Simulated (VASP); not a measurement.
Timings for TbSn3: PBE, r²SCAN and more

The system is a crystal of composition TbSn3. A run at the r²SCAN+U level (8 atoms, 2×4×4 k mesh) took 4.7 h in VASP, with 1 MPI rank on an Intel Xeon.

Cell: 4 atoms, space group Pm-3m, edges of 4.661 Å, angles of 90°, 25.32 Å³ per atom. Single points, computed with VASP 6.6.1. Settings: plane waves to 600 eV with PAW (Sn_d, Tb); a 6×6×6 k mesh.

Method    Gap (eV)  Pressure (GPa)  Net moment (μB)  Wall time  Hardware                                         Notes
PBE+U     none      2.3             5.98             5.4 min    1 MPI rank, Intel Xeon 6975P-C (Granite Rapids)  U = 6 eV on Tb; spin-polarised; also populations
PBEsol+U  none      −0.6            –                21 min     1 MPI rank, Intel Xeon                           U = 7 eV on Tb; no spin polarisation

No ratio is drawn from the two times, since the runs differ in hardware and settings.

Another cell: 8 atoms, space group Pm-3m, edges of 9.322, 4.661 and 4.661 Å, angles of 90°, 25.31 Å³ per atom. Single point with populations and fields on a grid, run with VASP 6.6.1. Settings: plane waves to 800 eV with PAW (Sn_d, Tb); a 2×4×4 k mesh; spin-polarised. r²SCAN+U (U = 3 eV on Tb) took 4.7 h with 1 MPI rank on an Intel Xeon. Result: no gap, pressure 1.4 GPa.

The time of r²SCAN+U includes a first step with PBE, which took 3.2 h.

Each step of the r²SCAN+U run was launched with:
    mpirun -np 1 vasp_std > vasp.out

Times are wall-clock times, each measured once on a host shared with other jobs, which makes it rough. Some runs may not have reached the lowest state. The results hold for the settings shown, and need not be converged.
